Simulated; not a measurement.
# Timings for Ca2MgWO6: PBE, PBE0 and more

The system is a crystal of composition Ca2MgWO6. A run at the PBE0 level (20 atoms, 4×2×2 k mesh) took 92 s, on 6 threads of an AMD EPYC 9R14 (Zen 4). Every run below took under ten minutes.

Starting cell: 20 atoms, space group P2_1/c, edges of 5.420, 5.548 and 9.421 Å, angles of 90°, 125° and 90°, 11.60 Å³ per atom. Relaxations of cell and atoms, computed with an electronic-structure code. Settings: no spin polarisation.
- PBE+U (plane waves to 420 eV with PAW; 6×4×4 mesh; U = 6.2 eV on W): 5.3 min on 4 threads of an Intel Xeon at 2.7 GHz; relaxed volume 11.91 Å³/atom, gap 3.56 eV
- r²SCAN (plane waves to 500 eV with PAW (an earlier set); 2×2×2 mesh): 23 s on 6 threads of an AMD EPYC 9R14 (Zen 4); relaxed volume 11.57 Å³/atom, gap 3.86 eV

No cost ratio is given, since the runs differ in hardware and settings.

Another cell: 20 atoms, space group P2_1/c, edges of 5.403, 5.564 and 9.393 Å, angles of 90°, 125° and 90°, 11.57 Å³ per atom. Single point with forces, stress, DOS, Bader charges, populations and fields on a grid, run with an electronic-structure code. Settings: plane waves to 420 eV with PAW (an earlier set); a 4×2×2 k mesh; no spin polarisation. PBE0 took 92 s on 6 threads of an AMD EPYC 9R14 (Zen 4). Result: gap 5.69 eV, pressure −1.1 GPa, largest force 0.328 eV/Å.

The PBE0 run was launched with `dft run input.yaml --threads 6 --pin off --max-ram 14336MiB --backend cpu --events-out ev --progress --plain --runs-dir out`.

Times are wall-clock times, each measured once on a shared host, where other jobs can slow it. The program was a development build of December 2026, and later builds may differ in speed. Gaps are read on the k mesh, which can miss the band edges. The 2×2×2 mesh is coarse, and a denser one would cost more. The results hold for the settings shown, and need not be converged.
